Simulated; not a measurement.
# How long does r²SCAN take for Pb6Te5?

Pb6Te5 has 11 atoms, and is taken here as neutral and with spin multiplicity 3, which need not be its ground state. A run at the r²SCAN-D4/def2-SVP level (286 basis functions) took 4.8 min, on 4 threads of an Intel Xeon at 2.7 GHz, building on an earlier run. Every run below took under ten minutes.

Neighbour distances: Pb–Pb 3.10 to 3.36 Å, Pb–Te 2.96 to 3.33 Å. Single points, run with an electronic-structure code. Settings: def2-SVP (286 functions); unrestricted; no search from other starts; core potential. Hardware for each run: 4 threads of an Intel Xeon at 2.7 GHz.

| Method | Energy (hartree) | Wall time | Notes |
| --- | --- | --- | --- |
| PBE-D4 | −2498.09346 | 39 s |  |
| r²SCAN-D4 | −2498.95170 | 4.8 min | started from an earlier run |

No ratio is drawn from the two times, since the runs differ in settings.

The r²SCAN-D4 run was launched with `dft run in.yaml --threads 4 --pin off --events-out ev --progress --plain --max-ram 6963MiB`.

Times are wall-clock times, each measured once on a shared host, where other jobs can slow it. The program was a development build of December 2026, and later builds may differ in speed. Results belong to these settings; their convergence is not shown here.
